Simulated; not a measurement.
# Ge3Se4 at 5 levels of theory: results, times and hardware

Ge3Se4 has 7 atoms, and is taken here as neutral and with spin multiplicity 1. A run at the RPA@PBE/def2-SVP level (224 basis functions) finished in 18 s, on 4 threads of an Intel Xeon Platinum 8175M (Skylake), building on an earlier run. Every run below took under a minute.

Neighbour distances: Se–Se 2.40 Å, Ge–Se 2.36 to 2.62 Å. Single points, run with an electronic-structure code. Settings: no search from other starts; started from an earlier run. Hardware for each run: 4 threads of an Intel Xeon Platinum 8175M (Skylake).

| Method | Basis | Energy (hartree) | Correlation energy (hartree) | HOMO–LUMO gap (eV) | Wall time | Notes |
| --- | --- | --- | --- | --- | --- | --- |
| PBE-D4 | def2-SVP (224 functions) | −15833.17084 | – | 1.94 | 6.5 s |  |
| r²SCAN-D4 | def2-TZVP (336 functions) | −15837.39807 | – | 2.13 | 25 s |  |
| PBE0-D4 | def2-SVP (224 functions) | −15833.60585 | – | 3.43 | 17 s |  |
| MP2 | def2-SVP (224 functions) | −15825.25310 | −1.57702 | – | 24 s | 63 frozen orbitals |
| RPA@PBE | def2-SVP (224 functions) | −15825.78070 | −2.22976 | – | 18 s | 63 frozen orbitals |

No ratio to PBE-D4/def2-SVP is drawn for the higher levels, because of different settings or a start from an earlier run.

The RPA@PBE/def2-SVP run was launched with `dft run in.yaml --threads 4 --pin off --events-out ev --progress --plain --max-ram 4787MiB`.

Times are wall-clock times, each measured once on a host shared with other jobs, which makes it rough. The program was a development build of December 2026, and later builds may differ in speed. The results hold for the settings shown, and need not be converged.
